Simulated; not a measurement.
# TiSiH3OCl3: results and run times by method

TiSiH3OCl3 has 9 atoms, and is taken here with a charge of −1 and with spin multiplicity 2. A run at the PBE0/def2-SVPD level (186 basis functions) needed 25 s, on 2 threads of an Arm Neoverse V1. Every run below took under five minutes.

Neighbour distances: Ti–Cl 2.17 Å, Ti–O 1.73 Å, Si–O 1.69 Å, Si–H 1.49 Å. Single point, computed with an electronic-structure code. Settings: def2-SVPD (186 functions); unrestricted; no search from other starts. PBE0 took 25 s on 2 threads of an Arm Neoverse V1. Result: energy −2595.43426 hartree.

Another geometry was used too. Neighbour distances: Ti–Cl 2.18 Å, Ti–O 1.74 Å, Si–O 1.66 Å, Si–H 1.48 Å. Single point with forces, computed with an electronic-structure code. Settings: x2c-TZVPPall (305 functions); restricted open-shell. LDA took 3.6 min on 4 threads of an Arm Neoverse V2. Result: energy −2598.03348 hartree.

The PBE0/def2-SVPD run was launched with `dft run input.yaml --threads 2 --pin off --max-ram 6090MiB --events-out events.jsonl --progress --plain --runs-dir runs`.

Each time is the wall time of a single run on a shared host, where other jobs can slow it. The times of the program are those of a development build of December 2026. Unless noted, its times include a search for a lower state from other starts. The results hold for the settings shown, and need not be converged.
